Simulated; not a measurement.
# What PBE and HSE06 cost for TiSi18N24

The system is a supercell of composition TiSi18N24. A run at the HSE06 level (43 atoms, 1×1×1 shifted k mesh) needed 14 s, on one NVIDIA H100 GPU and 2 threads of an AMD EPYC 7R13 (Zen 3). Every run below took under a minute.

Cell: 43 atoms, edges of 7.663, 7.663 and 8.778 Å, angles of 90°, 90° and 120°, 10.38 Å³ per atom. Single points with forces, computed with an electronic-structure code. Settings: no spin polarisation. Hardware for each run: one NVIDIA H100 GPU and 2 threads of an AMD EPYC 7R13 (Zen 3).

| Method | Basis | k mesh | Gap (eV) | Largest force (eV/Å) | Wall time |
| --- | --- | --- | --- | --- | --- |
| PBE | PAW (an earlier set), 420 eV | 2×2×2 shifted | 0.51 | 0.174 | 3.0 s |
| r²SCAN | PAW (an earlier set), 500 eV | 1×1×1 shifted | 0.79 | 0.115 | 3.3 s |
| HSE06 | PAW (an earlier set), 420 eV | 1×1×1 shifted | 1.84 | 0.096 | 14 s |

No ratio to PBE is drawn for r²SCAN or HSE06, since the runs differ in settings.

Times are wall-clock times, each measured once on a host shared with other jobs, which makes it rough. Other jobs may have used the GPU too. The program was a development build of December 2026, and later builds may differ in speed. Gaps lie between the cell's highest filled and lowest empty level on the k mesh. The 1×1×1 mesh is coarse, and a denser one would cost more. Results belong to these settings; their convergence is not shown here.
